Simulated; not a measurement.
# GaSiH5O3 at 2 levels of theory: results, times and hardware

GaSiH5O3 (SMILES O[SiH2][O][GaH][OH]) has 10 atoms, and is taken here as neutral and with spin multiplicity 1. A run at the r²SCAN-D4/def2-SVP level (117 basis functions) needed 1.2 s, on 2 threads of an Intel Xeon 6975P-C (Granite Rapids). Every run below took under ten seconds.

Neighbour distances include: Ga–O 1.72 to 1.73 Å, Si–O 1.62 to 1.64 Å, Ga–H 1.50 Å, Si–H 1.45 to 1.46 Å. Single points, computed with an electronic-structure code. Hardware for each run: 2 threads of an Intel Xeon 6975P-C (Granite Rapids).

| Method | Basis | Energy (hartree) | HOMO–LUMO gap (eV) | Wall time | Notes |
| --- | --- | --- | --- | --- | --- |
| r²SCAN-D4 | def2-SVP (117 functions) | −2442.49474 | 6.16 | 1.2 s | no search from other starts |
| HF | STO-3G (47 functions) | −2410.98949 | – | 0.18 s |  |

No ratio is drawn from the two times, since the runs differ in settings.

The r²SCAN-D4/def2-SVP run was launched with `dft run input.yaml --threads 2 --pin off --max-ram 5220MiB --events-out events.jsonl --progress --plain --runs-dir runs`.

Times are wall-clock times, each measured once on a host shared with other jobs, which makes it rough. The times of the program are those of a development build of December 2026. Unless noted, its times include a search for a lower state from other starts. Results belong to these settings; their convergence is not shown here.
